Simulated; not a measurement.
# What PBE and CCSD(T) cost for HCl3

HCl3 (SMILES Cl.ClCl) has 4 atoms, and is taken here as neutral and with spin multiplicity 1. A run at the CCSD(T)/def2-TZVPPD level (170 basis functions) took 30 s, on 2 threads of an Arm Neoverse V1. Every run below took under a minute.

Neighbour distances: Cl–Cl 1.98 Å, Cl–H 1.28 Å. No bond of normal length joins HCl and Cl2, which come within 2.53 Å. Single points, computed with an electronic-structure code. Hardware for each run: 2 threads of an Arm Neoverse V1.

| Method | Basis | Energy (hartree) | Correlation energy (hartree) | HOMO–LUMO gap (eV) | Wall time | Notes |
| --- | --- | --- | --- | --- | --- | --- |
| PBE-D4 | def2-TZVPPD (170 functions) | −1380.65682 | – | – | 1.6 s |  |
| revPBE-D4 | def2-TZVPPD (170 functions) | −1380.97477 | – | – | 1.9 s |  |
| B97M-V | def2-TZVPPD (170 functions) | −1380.85172 | – | – | 7.5 s |  |
| r²SCAN-D4 | def2-TZVPPD (170 functions) | −1381.11940 | – | – | 4.0 s |  |
| HF | STO-3G (28 functions) | −1364.24629 | – | – | 0.10 s |  |
| HSE06-D4 | def2-TZVPPD (170 functions) | −1380.73846 | – | – | 3.1 s |  |
| PBE0-D4 | def2-TZVPPD (170 functions) | −1380.76166 | – | 5.61 | 3.0 s |  |
| ωB97M-V | def2-TZVPPD (170 functions) | −1381.14241 | – | – | 8.0 s |  |
| B2PLYP | def2-TZVPPD (170 functions) | −1380.82475 | – | – | 4.3 s | 15 frozen orbitals |
| MP2 | def2-QZVPPD (270 functions) | −1379.76877 | −0.64772 | – | 8.0 s | 15 frozen orbitals |
| CCSD(T) | def2-TZVPPD (170 functions) | −1379.75430 | −0.67085 | – | 30 s | 15 frozen orbitals |

With matching settings and hardware, ωB97M-V/def2-TZVPPD took about 5.2 times as long as PBE-D4/def2-TZVPPD, B2PLYP/def2-TZVPPD about 2.7 times and CCSD(T)/def2-TZVPPD about 19 times. No ratio to PBE-D4/def2-TZVPPD is drawn for MP2/def2-QZVPPD, since the runs differ in settings.

The CCSD(T)/def2-TZVPPD run was launched with `dft run in.yaml --threads 2 --pin off --events-out ev --progress --plain --max-ram 5222MiB`.

Times are wall-clock times, each measured once on a host shared with other jobs, which makes it rough. The program was a development build of December 2026, and later builds may differ in speed. Unless noted, its times include a search for a lower state from other starts. Results belong to these settings; their convergence is not shown here.
